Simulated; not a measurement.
CH3LiN at 5 levels of theory: results, times and hardware

CH3LiN (SMILES [Li][CH-]N) has 6 atoms, and is taken here with a charge of −1 and with spin multiplicity 1. A run at the B3LYP-D4/def2-TZVPPD level (147 basis functions) finished in 4.6 s, on 2 threads of an Arm Neoverse V2. Every run below took under a minute.

Neighbour distances: C–N 1.36 Å, Li–C 2.10 Å, N–H 1.01 Å, C–H 1.10 Å. Single points, run with an electronic-structure code. Settings: def2-TZVPPD (147 functions). Each run used 2 threads of an Arm Neoverse V2.

Method     Energy (hartree)  HOMO–LUMO gap (eV)  Wall time
PBE-D4     −101.98892        –                   4.0 s
r²SCAN-D4  −102.05952        –                   7.5 s
B3LYP-D4   −102.14065        –                   4.6 s
PBE0-D4    −101.98813        0.99                4.0 s
ωB97M-V    −102.05394        –                   14 s

At the same numerical settings on the same kind of machine, r²SCAN-D4 took about 1.9 times as long as PBE-D4, and ωB97M-V about 3.4 times. The highest filled level lies above zero in at least one run, where the extra charge is then held only by the finite basis.

The B3LYP-D4 run was launched with:
    dft run in.yaml --threads 2 --pin off --events-out ev --progress --plain --max-ram 4352MiB

Each time is the wall time of a single run on a shared host, where other jobs can slow it. The program was a development build of December 2026, and later builds may differ in speed. Unless noted, its times include a search for a lower state from other starts. The results hold for the settings shown, and need not be converged.
